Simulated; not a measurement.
# What r²SCAN and CCSD(T) cost for C5H10OS

C5H10OS (SMILES CC(C)C(S)=CO) has 17 atoms, and is taken here as neutral and with spin multiplicity 1. A run at the CCSD(T)/def2-SVP level (152 basis functions) finished in 87 s, on 2 threads of an Intel Xeon at 2.5 GHz (Skylake/Cascade Lake). Every run below took under five minutes.

Neighbour distances include: C–S 1.78 Å, C–O 1.35 Å, C–C 1.35 to 1.53 Å, S–H 1.36 Å. Single points, computed with an electronic-structure code. Each run used 2 threads of an Intel Xeon at 2.5 GHz (Skylake/Cascade Lake).
- MP2 (def2-TZVPP, 368 functions; 11 frozen orbitals): 47 s; energy −668.91687 hartree, correlation energy −1.27189 hartree
- CCSD(T) (def2-SVP, 152 functions; 11 frozen orbitals): 87 s; energy −668.33445 hartree, correlation energy −1.13211 hartree

No ratio is drawn from the two times, since the runs differ in settings.

Another geometry was used too. Neighbour distances include: C–S 1.78 Å, C–O 1.36 Å, C–C 1.33 to 1.53 Å, S–H 1.33 Å. Single point, computed with an electronic-structure code. Settings: def2-SVP (152 functions); no search from other starts. r²SCAN-D4 took 6.0 s on 2 threads of an Intel Xeon at 2.5 GHz (Skylake/Cascade Lake). Result: energy −669.43053 hartree, HOMO–LUMO gap 4.90 eV.

The CCSD(T)/def2-SVP run was launched with `dft run input.yaml --threads 2 --pin off --max-ram 5220MiB --events-out events.jsonl --progress --plain --runs-dir runs`.

Each time is the wall time of a single run on a shared host, where other jobs can slow it. The program was a development build of December 2026, and later builds may differ in speed. Unless noted, its times include a search for a lower state from other starts. The results hold for the settings shown, and need not be converged.
